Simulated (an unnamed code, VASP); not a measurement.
# PbAsP3 at 2 levels of theory: results, times and hardware

The system is a crystal of composition PbAsP3. A relaxation of cell and atoms at the r²SCAN+rVV10 level (10 atoms, 6×6×6 k mesh) took 5.3 min in the unnamed code, on 4 threads of an Arm Neoverse V1.

Starting cell: 10 atoms, space group Cmmm, edges of 13.866, 13.866 and 3.484 Å, angles of 90°, 90° and 162.5°, 20.20 Å³ per atom. Relaxation of cell and atoms, computed with the unnamed code. Settings: plane waves to 500 eV with PAW; a 6×6×6 k mesh; no spin polarisation. r²SCAN+rVV10 took 5.3 min on 4 threads of an Arm Neoverse V1. Result: relaxed volume 20.70 Å³/atom, no gap.

The cell is the same as at the start above. Single point with forces, stress and fields on a grid, run with VASP 6.6.1. Settings: plane waves to 500 eV with PAW (As, P, Pb_d); a 4×4×4 k mesh; no spin polarisation; PBEsol with 1 MPI rank on an Intel Xeon Platinum 8481C (Sapphire Rapids). Result: no gap, pressure 0.1 GPa, largest force 0.052 eV/Å.

The r²SCAN+rVV10 run was launched with `dft run input.yaml --threads 4 --pin off --max-ram 4608MiB --backend cpu --events-out ev --progress --plain --runs-dir out`.

Times are wall-clock times, each measured once on a host shared with other jobs, which makes it rough. The unnamed code was a development build of December 2026, and later builds may differ in speed. The 4×4×4 mesh is coarse. Results belong to these settings; their convergence is not shown here.
